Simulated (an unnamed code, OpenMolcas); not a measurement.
# How long does CCSD(T) take for KLi?

KLi has 2 atoms, and is taken here with a charge of −1 and with spin multiplicity 2. A run at the CCSD(T)/6-311++G(2d,2p) level (75 basis functions) needed 20 s in OpenMolcas, on 1 thread of an Arm Neoverse V1.

Neighbour distances: K–Li 3.27 Å. Single points, computed with the unnamed code. Settings: unrestricted. Hardware for each run: 1 thread of an Arm Neoverse V2.
- PBE (def2-SVP, 33 functions): energy −607.10802 hartree
- r²SCAN (def2-QZVPPD, 105 functions): energy −607.40222 hartree

The geometry is the same as above. Single point, computed with OpenMolcas 26.06. Settings: 6-311++G(2d,2p) (75 functions); restricted open-shell. CCSD(T) (5 frozen orbitals) took 20 s on 1 thread of an Arm Neoverse V1. Result: energy −606.84167 hartree.

The CCSD(T)/6-311++G(2d,2p) run was launched with `pymolcas job.inp > job.log`.

Times are wall-clock times, each measured once on a shared host, where other jobs can slow it. The results hold for the settings shown, and need not be converged.
